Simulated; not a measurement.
# The cost of calculations on Cd5O2

The system is a crystal of composition Cd5O2. A run at the r²SCAN level (7 atoms, 14×14×14 k mesh) took 2.0 min, on 1 thread of an Intel Xeon 6975P-C (Granite Rapids). Every run below took under five minutes.

Starting cell: 7 atoms, space group I4/mmm, edges of 12.178 Å, angles of 164.3°, 164.3° and 22.2°, 18.82 Å³ per atom. Relaxation of cell and atoms, computed with an electronic-structure code. Settings: plane waves to 420 eV with PAW; a 7×7×7 k mesh; no spin polarisation. PBE took 42 s on 1 thread of an Intel Xeon 6975P-C (Granite Rapids). Result: relaxed volume 18.33 Å³/atom, no gap.

Another cell: 7 atoms, space group I4/mmm, edges of 11.714 Å, angles of 163.7°, 163.7° and 23.2°, 18.14 Å³ per atom. Single point with forces and stress, computed with an electronic-structure code. Settings: plane waves to 500 eV with PAW; a 14×14×14 k mesh; no spin polarisation. r²SCAN took 2.0 min on 1 thread of an Intel Xeon 6975P-C (Granite Rapids). Result: no gap, pressure −3.3 GPa, largest force 0.134 eV/Å.

The r²SCAN run was launched with `dft run input.yaml --threads 1 --pin off --max-ram 2560MiB --backend cpu --events-out ev --progress --plain --runs-dir out`.

Each time is the wall time of a single run on a host shared with other jobs, which makes it rough. The times of the program are those of a development build of December 2026. The results hold for the settings shown, and need not be converged.
